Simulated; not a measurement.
# CH2Si2Sn at 4 levels of theory: results, times and hardware

CH2Si2Sn (SMILES [CH2]1[Si]2=[Si]=[Sn]12) has 6 atoms, and is taken here as neutral and with spin multiplicity 1. A run at the CCSD(T)/def2-SVP level (86 basis functions) took 6.3 s, on 1 thread of an Arm Neoverse V2. Every run below took under a minute.

Neighbour distances include: Sn–Si 2.61 to 2.64 Å, Sn–C 2.35 Å, Si–Si 2.22 Å, Si–C 1.85 Å. Single points, computed with an electronic-structure code. Settings: core potential. Hardware for each run: 1 thread of an Arm Neoverse V2.
- PBE0 (def2-TZVPD, 197 functions; also forces): 11 s; energy −832.30136 hartree, HOMO–LUMO gap 3.72 eV, dipole 2.18 D
- MP2 (def2-TZVPP, 193 functions; 15 frozen orbitals): 7.5 s; energy −830.91758 hartree, correlation energy −0.71734 hartree
- CCSD(T) (def2-SVP, 86 functions; 15 frozen orbitals): 6.3 s; energy −830.42942 hartree, correlation energy −0.48152 hartree

No ratio to PBE0/def2-TZVPD is drawn for MP2/def2-TZVPP or CCSD(T)/def2-SVP, since the runs differ in settings.

Another geometry was used too. Neighbour distances include: Sn–Si 2.68 Å, Sn–C 2.41 Å, Si–Si 2.23 Å, Si–C 1.84 Å. Single point, computed with an electronic-structure code. Settings: def2-SVP (86 functions); no search from other starts; core potential. r²SCAN-D4 took 2.3 s on 1 thread of an Arm Neoverse V2. Result: energy −832.34022 hartree.

The CCSD(T)/def2-SVP run was launched with `dft run input.yaml --threads 1 --pin off --max-ram 2610MiB --events-out events.jsonl --progress --plain --runs-dir runs`.

Each time is the wall time of a single run on a host shared with other jobs, which makes it rough. The times of the program are those of a development build of December 2026. Unless noted, its times include a search for a lower state from other starts. Results belong to these settings; their convergence is not shown here.
